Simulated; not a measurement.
# CrGa63As64 at 2 levels of theory: results, times and hardware

The system is a supercell of composition CrGa63As64 with a charge of +1 per cell. A run at the HSE06 level (128 atoms, 1×1×1 shifted k mesh) needed 9.3 min, on one NVIDIA GB300 GPU and 8 threads of an Arm Neoverse V2. Every run below took under ten minutes.

Cell: 128 atoms, edges of 16.009 Å, angles of 60°, 22.67 Å³ per atom. Single point with forces, populations and analysis of states, run with an electronic-structure code. Settings: plane waves to 420 eV with PAW; a 1×1×1 shifted k mesh; no spin polarisation; symmetry off. HSE06 took 9.3 min on one NVIDIA GB300 GPU and 8 threads of an Arm Neoverse V2. Result: largest force 0.513 eV/Å.

At one k point in this cell, the results of HSE06 may be off. The forces show that the atoms are well away from equilibrium.

Starting cell: 128 atoms, edges of 16.009 Å, angles of 60°, 22.67 Å³ per atom. Its atoms' positions may differ from those above. Relaxation of the atoms, run with an electronic-structure code. Further output: populations. Settings: plane waves to 420 eV with PAW; a 1×1×1 shifted k mesh; no spin polarisation; symmetry off. PBEsol took 28 s on one NVIDIA GB300 GPU and 8 threads of an Arm Neoverse V2. Result: no gap.

The HSE06 run was launched with `dft run in.yaml --threads 8 --pin off --max-ram 118750MiB --runs-dir r --events-out ev --progress --plain --backend cuda --devices 0,`.

Times are wall-clock times, each measured once on a shared host, where other jobs can slow it. Other jobs may have used the GPU too. The times of the program are those of a development build of December 2026. The 1×1×1 mesh is coarse, and a denser one would cost more. Results belong to these settings; their convergence is not shown here.
